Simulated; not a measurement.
Timings for CH4NSe: r²SCAN, CCSD(T) and more

CH4NSe (SMILES C[Se][NH-]) has 7 atoms, and is taken here with a charge of −1 and with spin multiplicity 1. A run at the CCSD(T)/def2-SVPD level (113 basis functions) needed 13 s, on 2 threads of an Arm Neoverse V1. Every run below took under a minute.

Neighbour distances: N–Se 1.83 Å, C–Se 2.01 Å, N–H 1.03 Å, C–H 1.10 to 1.11 Å. Single points, computed with an electronic-structure code. Hardware for each run: 2 threads of an Arm Neoverse V1.

Method   Basis                        Energy (hartree)  Correlation energy (hartree)  Wall time  Notes
MP2      def2-TZVPPD (199 functions)  −2495.15893       −0.69712                      3.6 s      11 frozen orbitals
CCSD(T)  def2-SVPD (113 functions)    −2494.70077       −0.64677                      13 s       11 frozen orbitals

No ratio is drawn from the two times, since the runs differ in settings.

Another geometry was used too. Neighbour distances: N–Se 1.75 Å, C–Se 2.07 Å, N–H 1.03 Å, C–H 1.09 Å. Single point, computed with an electronic-structure code. Settings: def2-SVPD (113 functions); no search from other starts. r²SCAN-D4 took 1.9 s on 2 threads of an Arm Neoverse V1. Result: energy −2496.36339 hartree.

The CCSD(T)/def2-SVPD run was launched with:
    dft run input.yaml --threads 2 --pin off --max-ram 4350MiB --events-out events.jsonl --progress --plain --runs-dir runs

Times are wall-clock times, each measured once on a host shared with other jobs, which makes it rough. The times of the program are those of a development build of December 2026. Unless noted, its times include a search for a lower state from other starts. The results hold for the settings shown, and need not be converged.
